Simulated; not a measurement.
# How long does PBE0 take for C12H14F2Zr?

C12H14F2Zr has 29 atoms, and is taken here as neutral and with spin multiplicity 3, which need not be its ground state. A run at the PBE0-D4/def2-SVP level (297 basis functions) needed 4.4 min, on 4 threads of an Arm Neoverse V1. Every run below took under five minutes.

Neighbour distances: Zr–F 1.96 Å, Zr–C 2.52 to 2.57 Å, C–C 1.42 to 1.50 Å, C–H 1.10 to 1.11 Å. Single points, computed with an electronic-structure code. Settings: def2-SVP (297 functions); unrestricted; no search from other starts; core potential. Each run used 4 threads of an Arm Neoverse V1.
- PBE-D4 (started from an earlier run): 23 s; energy −711.30130 hartree
- r²SCAN-D4 (started from an earlier run): 54 s; energy −711.72966 hartree
- PBE0-D4: 4.4 min; energy −711.31931 hartree

No ratio to PBE-D4 is drawn for r²SCAN-D4 or PBE0-D4, because of different settings or a start from an earlier run.

The PBE0-D4 run was launched with `dft run in.yaml --threads 4 --pin off --events-out ev --progress --plain --max-ram 6963MiB`.

Times are wall-clock times, each measured once on a shared host, where other jobs can slow it. The times of the program are those of a development build of December 2026. The results hold for the settings shown, and need not be converged.
